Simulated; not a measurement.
Timings for C3H3N3S: r²SCAN, CCSD(T) and more

C3H3N3S (SMILES N=Cc1ncns1) has 10 atoms, and is taken here as neutral and with spin multiplicity 1. A run at the CCSD(T)/def2-SVP level (117 basis functions) needed 17 s, on 2 threads of an Intel Xeon at 2.7 GHz. Every run below took under a minute.

Neighbour distances include: N–S 1.67 Å, C–S 1.76 Å, C–N 1.28 to 1.36 Å, C–C 1.47 Å. Single points, computed with an electronic-structure code. Each run used 2 threads of an Intel Xeon at 2.7 GHz.

Method   Basis                       Energy (hartree)  Correlation energy (hartree)  Wall time  Notes
MP2      def2-TZVPP (270 functions)  −677.53879        −1.24093                      13 s       11 frozen orbitals
CCSD(T)  def2-SVP (117 functions)    −676.91263        −1.08365                      17 s       11 frozen orbitals

No ratio is drawn from the two times, since the runs differ in settings.

Another geometry was used too. Neighbour distances include: N–S 1.62 Å, C–S 1.76 Å, C–N 1.26 to 1.34 Å, C–C 1.45 Å. Single point, run with an electronic-structure code. Settings: def2-SVP (117 functions); no search from other starts. r²SCAN-D4 took 2.2 s on 2 threads of an Intel Xeon at 2.7 GHz. Result: energy −678.02110 hartree.

The CCSD(T)/def2-SVP run was launched with:
    dft run input.yaml --threads 2 --pin off --max-ram 4350MiB --events-out events.jsonl --progress --plain --runs-dir runs

Each time is the wall time of a single run on a host shared with other jobs, which makes it rough. The program was a development build of December 2026, and later builds may differ in speed. Unless noted, its times include a search for a lower state from other starts. Results belong to these settings; their convergence is not shown here.
